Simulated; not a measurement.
# Timings for C6H2N2Se: r²SCAN, CCSD(T) and more

C6H2N2Se (SMILES N#CC#Cc1c[se]cn1) has 11 atoms, and is taken here as neutral and with spin multiplicity 1. A run at the CCSD(T)/def2-SVP level (154 basis functions) took 63 s, on 4 threads of an Arm Neoverse V1.

Neighbour distances: C–Se 1.86 to 1.90 Å, C–N 1.17 to 1.38 Å, C–C 1.22 to 1.42 Å, C–H 1.09 Å. Single points, computed with an electronic-structure code. Hardware for each run: 4 threads of an Arm Neoverse V1.
- MP2 (def2-TZVPP, 324 functions; 17 frozen orbitals): 14 s; energy −2738.69772 hartree, correlation energy −1.56885 hartree
- CCSD(T) (def2-SVP, 154 functions; 17 frozen orbitals): 63 s; energy −2737.83075 hartree, correlation energy −1.38385 hartree

No ratio is drawn from the two times, since the runs differ in settings.

Another geometry was used too. Neighbour distances: C–Se 1.84 to 1.89 Å, C–N 1.15 to 1.36 Å, C–C 1.21 to 1.40 Å, C–H 1.07 to 1.08 Å. Single point, computed with an electronic-structure code. Settings: def2-SVP (154 functions); no search from other starts. r²SCAN-D4 took 2.3 s on 4 threads of an Arm Neoverse V1. Result: energy −2740.05777 hartree.

The CCSD(T)/def2-SVP run was launched with `dft run input.yaml --threads 4 --pin off --max-ram 7830MiB --events-out events.jsonl --progress --plain --runs-dir runs`.

Times are wall-clock times, each measured once on a shared host, where other jobs can slow it. The program was a development build of December 2026, and later builds may differ in speed. Unless noted, its times include a search for a lower state from other starts. Results belong to these settings; their convergence is not shown here.
